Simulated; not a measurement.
# How long does PBE0 take for C27H24N2?

C27H24N2 has 53 atoms, and is taken here with a charge of +1 and with spin multiplicity 2. A run at the PBE0-D4/def2-TZVP level (1043 basis functions) finished in 25 s, on one NVIDIA H100 GPU and 2 threads of an AMD EPYC 7R13 (Zen 3). Every run below took under a minute.

Neighbour distances: C–N 1.18 to 1.45 Å, C–C 1.37 to 1.46 Å, C–H 1.10 to 1.11 Å. Single points, run with an electronic-structure code. Settings: def2-TZVP (1043 functions); unrestricted; no search from other starts; density fitting. Hardware for each run: one NVIDIA H100 GPU and 2 threads of an AMD EPYC 7R13 (Zen 3).

| Method | Energy (hartree) | Wall time | Notes |
| --- | --- | --- | --- |
| PBE-D4 | −1151.54828 | 12 s | started from an earlier run |
| PBE0-D4 | −1151.61816 | 25 s |  |

No ratio is drawn from the two times, since the runs differ in settings.

The PBE0-D4 run was launched with `dft run in.yaml --threads 2 --pin off --events-out ev --progress --plain --max-ram 32768MiB --backend cuda --devices 0, --max-vram 18GiB`.

Times are wall-clock times, each measured once on a shared host, where other jobs can slow it. Other jobs may have used the GPU too. The times of the program are those of a development build of December 2026. Results belong to these settings; their convergence is not shown here.
